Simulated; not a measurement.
# Timings for Si10PN16: PBE, HSE06 and more

The system is a supercell of composition Si10PN16. A run at the HSE06 level (27 atoms, 1×1×1 shifted k mesh) took 34 s, on 8 threads of an Arm Neoverse V2, building on an earlier run. Every run below took under a minute.

Cell: 27 atoms, edges of 7.663, 7.663 and 5.852 Å, angles of 90°, 90° and 120°, 11.02 Å³ per atom. Single points with forces, computed with an electronic-structure code. Settings: a 1×1×1 shifted k mesh; spin-polarised; total moment held. Each run used 8 threads of an Arm Neoverse V2.

| Method | Basis | Gap (eV) | Largest force (eV/Å) | Net moment (μB) | Wall time | Notes |
| --- | --- | --- | --- | --- | --- | --- |
| PBE | PAW (an earlier set), 550 eV | 0.30 | 0.033 | 3.00 | 4.3 s |  |
| r²SCAN | PAW (an earlier set), 500 eV | 0.62 | 0.658 | 3.00 | 6.6 s |  |
| HSE06 | PAW (an earlier set), 420 eV | 1.49 | 1.171 | 3.00 | 34 s | started from an earlier run; also populations, field gradients and analysis of states |

No ratio to PBE is drawn for r²SCAN or HSE06, since the runs differ in settings. At one k point in this cell, the results of HSE06 may be off.

The HSE06 run was launched with `dft run input.yaml --threads 8 --pin off --max-ram 19783MiB --backend cpu --events-out ev --progress --plain --runs-dir out`.

Times are wall-clock times, each measured once on a host shared with other jobs, which makes it rough. The times of the program are those of a development build of December 2026. With spin, its times can include a search for a lower state. Gaps lie between the cell's highest filled and lowest empty level on the k mesh. The 1×1×1 mesh is coarse, and a denser one would cost more. Results belong to these settings; their convergence is not shown here.
